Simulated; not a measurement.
# How long does CCSD(T) take for CKOS?

CKOS (SMILES O=C=S.[K+]) has 4 atoms, and is taken here with a charge of +1 and with spin multiplicity 1. A run at the CCSD(T)/def2-TZVPPD level (164 basis functions) needed 13 s, on 2 threads of an Arm Neoverse V1. Every run below took under a minute.

Neighbour distances: C–S 1.54 Å, C–O 1.17 Å. No bond of normal length joins K and COS, which come within 3.98 Å. Single points, computed with an electronic-structure code. Settings: def2-TZVPPD (164 functions). Each one ran with 2 threads of an Arm Neoverse V1.
- PBE-D4: 2.0 s; energy −1110.85729 hartree
- r²SCAN-D4: 4.3 s; energy −1111.24507 hartree
- B3LYP-D4: 3.4 s; energy −1111.39359 hartree
- PBE0-D4: 2.9 s; energy −1110.92689 hartree, HOMO–LUMO gap 6.12 eV
- ωB97M-V: 9.5 s; energy −1111.28542 hartree
- CCSD(T) (12 frozen orbitals): 13 s; energy −1110.09931 hartree, correlation energy −0.74623 hartree

With matching settings and hardware, r²SCAN-D4 took about 2.2 times as long as PBE-D4, ωB97M-V about 4.9 times and CCSD(T) about 6.4 times.

The CCSD(T) run was launched with `dft run in.yaml --threads 2 --pin off --events-out ev --progress --plain --max-ram 5222MiB`.

Each time is the wall time of a single run on a host shared with other jobs, which makes it rough. The times of the program are those of a development build of December 2026. Unless noted, its times include a search for a lower state from other starts. Results belong to these settings; their convergence is not shown here.
